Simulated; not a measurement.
The cost of calculations on CH6OTe

CH6OTe (SMILES CO.[TeH2]) has 9 atoms, and is taken here as neutral and with spin multiplicity 1. A run at the CCSD(T)/def2-TZVPPD level (238 basis functions) finished in 37 s, on 4 threads of an Intel Xeon 6975P-C (Granite Rapids).

Neighbour distances: C–O 1.41 Å, Te–H 1.65 to 1.67 Å, O–H 0.96 Å, C–H 1.09 to 1.10 Å. No bond of normal length joins CH4O and H2Te, which come within 3.00 Å. Single points, run with an electronic-structure code. Settings: core potential. Hardware for each run: 4 threads of an Intel Xeon 6975P-C (Granite Rapids).

Method     Basis                        Energy (hartree)  Correlation energy (hartree)  HOMO–LUMO gap (eV)  Wall time  Notes
PBE-D4     def2-TZVPPD (238 functions)  −384.84170        –                             –                   1.0 s
revPBE-D4  def2-TZVPPD (238 functions)  −385.01201        –                             –                   1.1 s
B97M-V     def2-TZVPPD (238 functions)  −384.95533        –                             –                   3.5 s
r²SCAN-D4  def2-TZVPPD (238 functions)  −385.02682        –                             –                   1.8 s
B3LYP-D4   def2-TZVPPD (238 functions)  −385.09653        –                             –                   1.4 s
PBE0-D4    def2-TZVPPD (238 functions)  −384.86828        –                             5.90                1.3 s
ωB97M-V    def2-TZVPPD (238 functions)  −384.89806        –                             –                   3.7 s
B2PLYP     def2-TZVPPD (238 functions)  −384.72102        –                             –                   3.0 s      6 frozen orbitals
MP2        def2-QZVPPD (418 functions)  −384.35988        −1.10244                      –                   11 s       6 frozen orbitals
CCSD(T)    def2-TZVPPD (238 functions)  −384.19741        −0.94693                      –                   37 s       6 frozen orbitals

With matching settings and hardware, ωB97M-V/def2-TZVPPD took about 3.7 times as long as PBE-D4/def2-TZVPPD, B2PLYP/def2-TZVPPD about 3.0 times and CCSD(T)/def2-TZVPPD about 37 times. No ratio to PBE-D4/def2-TZVPPD is drawn for MP2/def2-QZVPPD, since the runs differ in settings.

The CCSD(T)/def2-TZVPPD run was launched with:
    dft run in.yaml --threads 4 --pin off --events-out ev --progress --plain --max-ram 9574MiB

Times are wall-clock times, each measured once on a shared host, where other jobs can slow it. The program was a development build of December 2026, and later builds may differ in speed. Unless noted, its times include a search for a lower state from other starts. Results belong to these settings; their convergence is not shown here.
